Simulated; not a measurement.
# Timings for BeBSiH2OF: PBE0 and CCSD(T)

BeBSiH2OF has 7 atoms, and is taken here as neutral and with spin multiplicity 1. A run at the CCSD(T)/def2-TZVP level (161 basis functions) finished in 40 s, on 2 threads of an Arm Neoverse V1.

Neighbour distances include: Si–O 2.15 Å, B–Si 1.98 Å, Be–Si 2.25 Å, B–O 1.35 Å. Single points, run with an electronic-structure code. Hardware for each run: 2 threads of an Arm Neoverse V1.

| Method | Basis | Energy (hartree) | Correlation energy (hartree) | HOMO–LUMO gap (eV) | Dipole (D) | Wall time | Notes |
| --- | --- | --- | --- | --- | --- | --- | --- |
| PBE0 | def2-TZVPD (200 functions) | −505.18971 | – | 4.65 | 2.91 | 5.4 s | also forces |
| CCSD(T) | def2-TZVP (161 functions) | −504.72074 | −0.81711 | – | – | 40 s | 8 frozen orbitals |

No cost ratio is given, since the runs differ in settings.

The CCSD(T)/def2-TZVP run was launched with `dft run input.yaml --threads 2 --pin off --max-ram 4350MiB --events-out events.jsonl --progress --plain --runs-dir runs`.

Each time is the wall time of a single run on a shared host, where other jobs can slow it. The times of the program are those of a development build of December 2026. Unless noted, its times include a search for a lower state from other starts. The results hold for the settings shown, and need not be converged.
